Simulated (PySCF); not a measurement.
# Timings for C4H8ClF: CAM-B3LYP and PBE0

C4H8ClF has 14 atoms, and is taken here as neutral and with spin multiplicity 1. An NMR calculation at the PBE0/pcSseg-1 level (149 basis functions) took 55 s in PySCF, on 1 thread of an Intel Xeon at 2.5 GHz.

Neighbour distances: C–Cl 1.91 Å, C–F 1.37 Å, C–C 1.41 to 1.58 Å, C–H 1.04 to 1.32 Å. No bond of normal length joins C4H6ClF, H and H, which come within 1.36 Å. TDDFT calculation with polarisability, computed with PySCF 2.14.0 (with in-house routines). Settings: def2-SVPD (194 functions); density fitting. CAM-B3LYP (5 singlets and 2 triplets) took 82 s on 1 thread of an Intel Xeon at 2.5 GHz. Result: lowest singlet excitation 6.10 eV, HOMO–LUMO gap 9.83 eV.

The geometry is the same as above. NMR calculation with field gradients, run with PySCF 2.14.0 (with in-house routines). Settings: pcSseg-1 (149 functions); density fitting. PBE0 took 55 s on 1 thread of an Intel Xeon at 2.5 GHz. Result: mean C shielding 110.1 ppm, mean H shielding 25.38 ppm, HOMO–LUMO gap 7.50 eV.

Times are wall-clock times, each measured once on a host shared with other jobs, which makes it rough. Results belong to these settings; their convergence is not shown here.
